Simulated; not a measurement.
# What PBE and PBE0 cost for Sb5As

Sb5As has 6 atoms, and is taken here with a charge of +1 and with spin multiplicity 2. A run at the PBE0-D4/def2-TZVP level (298 basis functions) took 27 s, on 6 threads of an Intel Xeon at 2.7 GHz, building on an earlier run. Every run below took under a minute.

Neighbour distances: Sb–Sb 2.77 to 3.08 Å, Sb–As 2.57 to 2.87 Å. Single points, computed with an electronic-structure code. Settings: def2-TZVP (298 functions); unrestricted; no search from other starts; core potential; started from an earlier run. Each one ran with 6 threads of an Intel Xeon at 2.7 GHz.
- PBE-D4 (also forces): 22 s; energy −3436.77330 hartree
- r²SCAN-D4: 19 s; energy −3437.54913 hartree
- PBE0-D4: 27 s; energy −3436.86101 hartree

No ratio to PBE-D4 is drawn for r²SCAN-D4 or PBE0-D4, since the runs differ in settings. ⟨S²⟩ of the unrestricted determinant reaches 1.35, against 0.75 for a pure spin state.

The PBE0-D4 run was launched with `dft run in.yaml --threads 6 --pin off --events-out ev --progress --plain --max-ram 7833MiB`.

Each time is the wall time of a single run on a host shared with other jobs, which makes it rough. The times of the program are those of a development build of December 2026. The results hold for the settings shown, and need not be converged.
